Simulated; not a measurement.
# What r²SCAN and CCSD(T) cost for Si3H7O

Si3H7O (SMILES [SiH3]O[SiH+][SiH3]) has 11 atoms, and is taken here with a charge of +1 and with spin multiplicity 1. A run at the CCSD(T)/def2-SVP level (103 basis functions) took 5.1 s, on 2 threads of an Arm Neoverse V2. Every run below took under ten seconds.

Neighbour distances: Si–Si 2.37 Å, Si–O 1.59 to 1.74 Å, Si–H 1.48 to 1.49 Å. Single points, run with an electronic-structure code. Each run used 2 threads of an Arm Neoverse V2.

| Method | Basis | Energy (hartree) | Correlation energy (hartree) | HOMO–LUMO gap (eV) | Wall time | Notes |
| --- | --- | --- | --- | --- | --- | --- |
| PBE0 | def2-TZVPD (232 functions) | −947.29014 | – | 5.52 | 9.6 s | also forces |
| MP2 | def2-TZVPP (255 functions) | −946.19577 | −0.57704 | – | 5.7 s | 16 frozen orbitals |
| CCSD(T) | def2-SVP (103 functions) | −945.73672 | −0.53284 | – | 5.1 s | 16 frozen orbitals |

No ratio to PBE0/def2-TZVPD is drawn for MP2/def2-TZVPP or CCSD(T)/def2-SVP, since the runs differ in settings.

Another geometry was used too. Neighbour distances: Si–Si 2.36 Å, Si–O 1.57 to 1.71 Å, Si–H 1.45 to 1.47 Å. Single point, computed with an electronic-structure code. Settings: def2-SVP (103 functions); no search from other starts. r²SCAN-D4 took 2.1 s on 2 threads of an Arm Neoverse V2. Result: energy −947.21113 hartree, HOMO–LUMO gap 3.73 eV.

The CCSD(T)/def2-SVP run was launched with `dft run input.yaml --threads 2 --pin off --max-ram 4350MiB --events-out events.jsonl --progress --plain --runs-dir runs`.

Times are wall-clock times, each measured once on a shared host, where other jobs can slow it. The times of the program are those of a development build of December 2026. Unless noted, its times include a search for a lower state from other starts. Results belong to these settings; their convergence is not shown here.
